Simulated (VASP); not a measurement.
# Timings for SO: PBE, PBE0 and more

The system is SO in a periodic box. A relaxation of the atoms at the PBE0 level (2 atoms, 1×1×1 k mesh) took 2.8 min in VASP, with 4 MPI ranks on an Intel Xeon 6975P-C (Granite Rapids). Every run below took under five minutes.

Starting cell: 2 atoms, edges of 9.000, 9.500 and 10.000 Å, angles of 90°. Relaxations of the atoms, run with VASP 6.6.1. Further output: populations. Settings: plane waves to 520 eV with PAW (O, S); a 1×1×1 k mesh; spin-polarised; symmetry off; total moment held. Hardware for each run: 4 MPI ranks on an Intel Xeon 6975P-C (Granite Rapids).

| Method | Net moment (μB) | Wall time |
| --- | --- | --- |
| PBE | 2.00 | 55 s |
| HF | 2.00 | 3.3 min |
| PBE0 | 2.00 | 2.8 min |

No ratio to PBE is drawn for PBE0, since the runs differ in settings. The times of HF and PBE0 include a first step with PBE, which took 16 s and 19 s. A busy host probably lengthened the run of PBE0.

Each step of the PBE0 run was launched with `mpirun -np 4 vasp_gam > vasp.out`.

Times are wall-clock times, each measured once on a host shared with other jobs, which makes it rough. The results hold for the settings shown, and need not be converged.
